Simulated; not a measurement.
# What PBE and r²SCAN cost for KBaCeBiO6

The system is a crystal of composition KBaCeBiO6. A relaxation of cell and atoms at the r²SCAN level (10 atoms, 6×6×6 k mesh) took 35 s, on 8 threads of an Arm Neoverse V1.

Starting cell: 10 atoms, space group F-43m, edges of 6.192 Å, angles of 60°, 16.79 Å³ per atom. Relaxations of cell and atoms, computed with an electronic-structure code. Settings: a 6×6×6 k mesh; no spin polarisation. Each one ran with 8 threads of an Arm Neoverse V1.
- PBE (plane waves to 420 eV with PAW): 17 s; relaxed volume 16.49 Å³/atom, gap 1.71 eV
- PBEsol (plane waves to 420 eV with PAW): 20 s; relaxed volume 15.89 Å³/atom, gap 1.99 eV
- r²SCAN (plane waves to 500 eV with PAW): 35 s; relaxed volume 16.03 Å³/atom, gap 2.37 eV

No ratio to PBE is drawn for r²SCAN, since the runs differ in settings.

The r²SCAN run was launched with `dft run input.yaml --threads 8 --pin off --max-ram 16384MiB --backend cpu --events-out ev --progress --plain --runs-dir out`.

Times are wall-clock times, each measured once on a shared host, where other jobs can slow it. The program was a development build of December 2026, and later builds may differ in speed. Gaps are read on the k mesh, which can miss the band edges. Results belong to these settings; their convergence is not shown here.
